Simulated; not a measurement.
# Timings for CH4NaSi: PBE, CCSD(T) and more

CH4NaSi has 7 atoms, and is taken here with a charge of +1 and with spin multiplicity 1. A run at the CCSD(T)/def2-TZVPP level (161 basis functions) needed 23 s, on 2 threads of an Arm Neoverse V2. Every run below took under a minute.

Neighbour distances: Na–Si 3.10 Å, Na–C 2.65 Å, C–H 1.09 Å. Single points, run with an electronic-structure code. Settings: def2-TZVPP (161 functions). Hardware for each run: 2 threads of an Arm Neoverse V2.

| Method | Energy (hartree) | Correlation energy (hartree) | HOMO–LUMO gap (eV) | Wall time | Notes |
| --- | --- | --- | --- | --- | --- |
| PBE-D4 | −491.66337 | – | – | 2.6 s |  |
| r²SCAN-D4 | −491.89419 | – | – | 3.3 s |  |
| B3LYP-D4 | −492.03979 | – | – | 2.2 s |  |
| PBE0-D4 | −491.71374 | – | 1.88 | 2.0 s |  |
| ωB97M-V | −491.93046 | – | – | 19 s |  |
| CCSD(T) | −491.21340 | −0.49378 | – | 23 s | 7 frozen orbitals |

On like hardware and at like settings, r²SCAN-D4 took about 1.3 times as long as PBE-D4, ωB97M-V about 7.2 times and CCSD(T) about 9.0 times.

The CCSD(T) run was launched with `dft run in.yaml --threads 2 --pin off --events-out ev --progress --plain --max-ram 4352MiB`.

Times are wall-clock times, each measured once on a host shared with other jobs, which makes it rough. The program was a development build of December 2026, and later builds may differ in speed. Unless noted, its times include a search for a lower state from other starts. The results hold for the settings shown, and need not be converged.
